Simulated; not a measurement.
# The cost of calculations on SiCl4

SiCl4 has 5 atoms, and is taken here with a charge of −1 and with spin multiplicity 2. A run at the CCSD(T)/def2-SVP level (90 basis functions) finished in 14 s, on 1 thread of an Intel Xeon Platinum 8375C (Ice Lake).

Neighbour distances: Si–Cl 2.13 to 2.26 Å. Single points, computed with an electronic-structure code. Settings: def2-SVP (90 functions); unrestricted. Each run used 1 thread of an Intel Xeon Platinum 8375C (Ice Lake).

| Method | Energy (hartree) | Correlation energy (hartree) | Wall time | Notes |
| --- | --- | --- | --- | --- |
| PBE | −2128.93870 | – | 2.8 s |  |
| SVWN5 | −2122.76363 | – | 1.4 s |  |
| r²SCAN | −2129.71442 | – | 7.8 s |  |
| HF | −2126.46292 | – | 2.0 s |  |
| B3LYP | −2129.90611 | – | 4.5 s |  |
| PBE0-D4 | −2129.13032 | – | 4.2 s |  |
| ωB97M-V | −2129.74742 | – | 16 s |  |
| B2PLYP | −2129.11516 | – | 5.7 s | 25 frozen orbitals |
| MP2 | −2127.07289 | −0.60997 | 2.1 s | 25 frozen orbitals |
| RPA@PBE | −2127.40519 | −0.98692 | 3.6 s | 25 frozen orbitals |
| CCSD(T) | −2127.13677 | −0.67385 | 14 s | 25 frozen orbitals |

No ratio to PBE is drawn for the higher levels, because of different settings or searches for a lower state. MP2 gives 91 % of the correlation energy of CCSD(T).

The CCSD(T) run was launched with `dft run run.yaml --threads 1 --pin off --max-ram 3480MiB --events-out events.jsonl --progress --plain --runs-dir runs`.

Times are wall-clock times, each measured once on a host shared with other jobs, which makes it rough. The program was a development build of December 2026, and later builds may differ in speed. Unless noted, its times include a search for a lower state from other starts. Results belong to these settings; their convergence is not shown here.
